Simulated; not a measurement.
The cost of calculations on AlSiH4O

AlSiH4O has 7 atoms, and is taken here as neutral and with spin multiplicity 2. A run at the CCSD(T)/def2-TZVPP level (171 basis functions) needed 81 s, on 2 threads of an Arm Neoverse V1. Every run below took under five minutes.

Neighbour distances include: Al–Si 2.48 Å, Si–O 1.66 Å, Si–H 1.49 to 1.50 Å, Al–H 1.60 Å. Single points, computed with an electronic-structure code. Settings: def2-TZVPP (171 functions); unrestricted. Each run used 2 threads of an Arm Neoverse V1.

Method     Energy (hartree)  Correlation energy (hartree)  Wall time  Notes
PBE-D4     −609.21477        –                             2.9 s
r²SCAN-D4  −609.49114        –                             7.5 s
B3LYP-D4   −609.63847        –                             4.7 s
PBE0-D4    −609.26706        –                             4.9 s
ωB97M-V    −609.50671        –                             17 s
CCSD(T)    −608.56547        −0.47347                      81 s       11 frozen orbitals

No ratio to PBE-D4 is drawn for the higher levels, because of different settings or searches for a lower state.

The CCSD(T) run was launched with:
    dft run in.yaml --threads 2 --pin off --events-out ev --progress --plain --max-ram 4352MiB

Each time is the wall time of a single run on a shared host, where other jobs can slow it. The program was a development build of December 2026, and later builds may differ in speed. Unless noted, its times include a search for a lower state from other starts. Results belong to these settings; their convergence is not shown here.
